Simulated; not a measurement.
# What PBE and CCSD(T) cost for C5H8O2S

C5H8O2S has 16 atoms, and is taken here with a charge of +1 and with spin multiplicity 2. A run at the CCSD(T)/def2-TZVPP level (371 basis functions) needed 4.3 min, on one NVIDIA H100 GPU and 2 threads of an AMD EPYC 7R13 (Zen 3). Every run below took under five minutes.

Neighbour distances: S–O 1.44 Å, C–S 1.80 to 1.82 Å, C–C 1.33 to 1.52 Å, C–H 1.08 to 1.10 Å. Single points, run with an electronic-structure code. Settings: unrestricted. Hardware for each run: one NVIDIA H100 GPU and 2 threads of an AMD EPYC 7R13 (Zen 3).

| Method | Basis | Energy (hartree) | Correlation energy (hartree) | Wall time | Notes |
| --- | --- | --- | --- | --- | --- |
| PBE-D4 | def2-TZVPP (371 functions) | −743.19132 | – | 21 s |  |
| r²SCAN-D4 | def2-TZVPP (371 functions) | −743.54738 | – | 19 s |  |
| B3LYP-D4 | def2-TZVPP (371 functions) | −743.78272 | – | 17 s |  |
| PBE0-D4 | def2-TZVPP (371 functions) | −743.22553 | – | 13 s |  |
| ωB97M-V | def2-TZVPP (371 functions) | −743.58280 | – | 21 s |  |
| B2PLYP | def2-TZVPP (371 functions) | −743.33158 | – | 7.5 s | 12 frozen orbitals |
| MP2 | def2-QZVPP (709 functions) | −742.58992 | −1.53607 | 33 s | 12 frozen orbitals |
| CCSD(T) | def2-TZVPP (371 functions) | −742.56759 | −1.54285 | 4.3 min | 12 frozen orbitals |

No ratio to PBE-D4/def2-TZVPP is drawn for the higher levels, because of different settings or searches for a lower state.

The CCSD(T)/def2-TZVPP run was launched with `dft run in.yaml --threads 2 --pin off --events-out ev --progress --plain --max-ram 20480MiB --backend cuda --devices 0, --max-vram 18GiB`.

Each time is the wall time of a single run on a host shared with other jobs, which makes it rough. Other jobs may have used the GPU too. The program was a development build of December 2026, and later builds may differ in speed. Unless noted, its times include a search for a lower state from other starts. The results hold for the settings shown, and need not be converged.
